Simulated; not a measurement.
# What PBE and PBE0 cost for TaTe2

TaTe2 has 3 atoms, and is taken here with a charge of +1 and with spin multiplicity 3, which need not be its ground state. A run at the PBE0-D4/def2-TZVP level (140 basis functions) needed 9.5 s, on 4 threads of an Arm Neoverse V2.

Neighbour distances: Ta–Te 2.68 Å, Te–Te 2.74 Å. Single points, computed with an electronic-structure code. Settings: def2-TZVP (140 functions); unrestricted; no search from other starts; core potential. Each one ran with 4 threads of an Arm Neoverse V2.
- PBE-D4 (started from an earlier run): 3.1 s; energy −592.83327 hartree
- r²SCAN-D4 (started from an earlier run): 17 s; energy −593.04329 hartree
- PBE0-D4: 9.5 s; energy −592.81552 hartree

No ratio to PBE-D4 is drawn for r²SCAN-D4 or PBE0-D4, because of different settings or a start from an earlier run. ⟨S²⟩ of the unrestricted determinant reaches 2.40, against 2.00 for a pure spin state.

The PBE0-D4 run was launched with `dft run in.yaml --threads 4 --pin off --events-out ev --progress --plain --max-ram 3916MiB`.

Each time is the wall time of a single run on a shared host, where other jobs can slow it. The times of the program are those of a development build of December 2026. Results belong to these settings; their convergence is not shown here.
